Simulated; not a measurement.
# What PBE and PBE0 cost for C32H12ClCoF4N8

C32H12ClCoF4N8 has 58 atoms, and is taken here with a charge of −1 and with spin multiplicity 2. A run at the PBE0-D4/def2-SVP level (725 basis functions) took 50 s, on one NVIDIA H100 GPU and 4 threads of an AMD EPYC 7R13 (Zen 3). Every run below took under a minute.

Neighbour distances include: Co–Cl 2.17 Å, Co–N 1.92 Å, C–F 1.34 Å, C–N 1.32 to 1.39 Å. Single points, run with an electronic-structure code. Settings: def2-SVP (725 functions); unrestricted; no search from other starts; density fitting. Hardware for each run: one NVIDIA H100 GPU and 4 threads of an AMD EPYC 7R13 (Zen 3).
- PBE-D4 (started from an earlier run): 33 s; energy −3902.90386 hartree
- r²SCAN-D4 (started from an earlier run): 39 s; energy −3904.45396 hartree
- PBE0-D4: 50 s; energy −3902.94463 hartree

No ratio to PBE-D4 is drawn for r²SCAN-D4 or PBE0-D4, because of different settings or a start from an earlier run. A busy host probably lengthened the runs of PBE-D4, r²SCAN-D4 and PBE0-D4.

The PBE0-D4 run was launched with `dft run in.yaml --threads 4 --pin off --events-out ev --progress --plain --max-ram 66560MiB --backend cuda --devices 0, --max-vram 37GiB`.

Times are wall-clock times, each measured once on a shared host, where other jobs can slow it. Other jobs may have used the GPU too. The program was a development build of December 2026, and later builds may differ in speed. Results belong to these settings; their convergence is not shown here.
